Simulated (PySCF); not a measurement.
# What BP86 and CAM-B3LYP cost for C5H6F2Se

C5H6F2Se (SMILES C=C[Se]C(F)=C(C)F) has 14 atoms, and is taken here as neutral and with spin multiplicity 1. An NMR calculation at the CAM-B3LYP/pcSseg-1 level (190 basis functions) took 42 s in PySCF, on 1 thread of an Arm Neoverse V2. Every run below took under a minute.

Neighbour distances: C–Se 1.91 Å, C–F 1.34 to 1.35 Å, C–C 1.32 to 1.49 Å, C–H 1.08 to 1.09 Å. NMR calculation, computed with PySCF 2.14.0 (with in-house routines). Settings: pcSseg-1 (190 functions); density fitting; continuum solvent, tetrahydrofuran. CAM-B3LYP took 42 s on 1 thread of an Arm Neoverse V2. Result: mean C shielding 65.5 ppm, mean H shielding 27.59 ppm, HOMO–LUMO gap 8.39 eV.

Another geometry was used too. Neighbour distances: C–Se 1.89 Å, C–F 1.34 Å, C–C 1.32 to 1.49 Å, C–H 1.08 to 1.09 Å. NMR calculation, computed with PySCF 2.14.0 (with in-house routines). Settings: pcSseg-1 (190 functions); density fitting; continuum solvent, tetrahydrofuran. BP86 took 28 s on 1 thread of an Arm Neoverse V2. Result: mean C shielding 66.8 ppm, mean H shielding 27.46 ppm, HOMO–LUMO gap 4.06 eV.

Each time is the wall time of a single run on a host shared with other jobs, which makes it rough. Results belong to these settings; their convergence is not shown here.
